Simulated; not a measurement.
# The cost of calculations on Cs4

Cs4 has 4 atoms, and is taken here as neutral and with spin multiplicity 3, which need not be its ground state. A run at the PBE0/def2-TZVPD level (128 basis functions) finished in 9.0 s, on 4 threads of an Arm Neoverse V1. Every run below took under a minute.

Neighbour distances: Cs–Cs 5.27 to 5.51 Å. Single points, run with an electronic-structure code. Settings: def2-TZVPD (128 functions); unrestricted; no search from other starts; core potential. Each run used 4 threads of an Arm Neoverse V1.
- PBE (started from an earlier run): 5.5 s; energy −80.62112 hartree
- r²SCAN (started from an earlier run): 25 s; energy −80.62096 hartree
- PBE0: 9.0 s; energy −80.58776 hartree

No ratio to PBE is drawn for r²SCAN or PBE0, because of different settings or a start from an earlier run. ⟨S²⟩ of the unrestricted determinant reaches 2.23, against 2.00 for a pure spin state.

The PBE0 run was launched with `dft run in.yaml --threads 4 --pin off --events-out ev --progress --plain --max-ram 3916MiB`.

Each time is the wall time of a single run on a shared host, where other jobs can slow it. The times of the program are those of a development build of December 2026. The results hold for the settings shown, and need not be converged.
